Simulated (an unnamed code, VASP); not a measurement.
# What r²SCAN cost for Cs2LiBr3

The system is a crystal of composition Cs2LiBr3. A relaxation of cell and atoms at the r²SCAN+rVV10 level (6 atoms, 6×6×4 k mesh) finished in 9.6 min in the unnamed code, on 2 threads of an AMD EPYC (Zen 3).

Starting cell: 6 atoms, space group Cm, edges of 7.094, 7.094 and 8.524 Å, angles of 119.3°, 119.3° and 37°, 36.82 Å³ per atom. Relaxation of cell and atoms, run with the unnamed code. Settings: plane waves to 500 eV with PAW; a 6×6×4 k mesh; no spin polarisation. r²SCAN+rVV10 took 9.6 min on 2 threads of an AMD EPYC (Zen 3). Result: relaxed volume 36.61 Å³/atom, gap 4.73 eV.

The cell is the same as at the start above. Single point with forces and stress, computed with VASP 6.6.1. Settings: plane waves to 750 eV with PAW (Br, Cs_sv, Li_sv); a 4×4×4 k mesh; no spin polarisation; PBEsol with 1 MPI rank on an AMD EPYC (Zen 5). Result: gap 4.12 eV, pressure 0.0 GPa.

The r²SCAN+rVV10 run was launched with `dft run input.yaml --threads 2 --pin off --max-ram 2211MiB --backend cpu --events-out ev --progress --plain --runs-dir out`.

Times are wall-clock times, each measured once on a host shared with other jobs, which makes it rough. The times of the unnamed code are those of a development build of December 2026. Gaps are read on the k mesh, which can miss the band edges. The results hold for the settings shown, and need not be converged.
